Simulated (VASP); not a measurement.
# The cost of calculations on Li8F7

The system is a supercell of composition Li8F7. A run at the r²SCAN level (15 atoms, 5×5×5 k mesh) needed 20 min in VASP, with 1 MPI rank on an AMD EPYC (Zen 5).

Cell: 15 atoms, edges of 5.637 Å, angles of 60°, 8.44 Å³ per atom. Single point with forces, stress and fields on a grid, run with VASP 6.6.1. Settings: plane waves to 520 eV with PAW (F, Li_sv); a 3×3×3 k mesh; no spin polarisation. PBE took 95 s with 1 MPI rank on an Intel Xeon Platinum 8488C (Sapphire Rapids). Result: no gap, largest force 0.006 eV/Å.

Another structure of this composition: 15 atoms, edges of 5.762 Å, angles of 60°, 9.02 Å³ per atom. Single point with forces, stress and populations, run with VASP 6.6.1. Settings: plane waves to 720 eV with PAW (F, Li_sv); a 5×5×5 k mesh; spin-polarised. r²SCAN took 20 min with 1 MPI rank on an AMD EPYC (Zen 5). Result: gap 0.83 eV, pressure −3.7 GPa, largest force 0.303 eV/Å, net moment 1.00 μB.

The time of r²SCAN includes a first step with PBE, which took 4.3 min.

Each step of the r²SCAN run was launched with `mpirun -np 1 vasp_std > vasp.out`.

Each time is the wall time of a single run on a shared host, where other jobs can slow it. Gaps lie between the cell's highest filled and lowest empty level on the k mesh. The 3×3×3 mesh is coarse, and a denser one would cost more. Results belong to these settings; their convergence is not shown here.
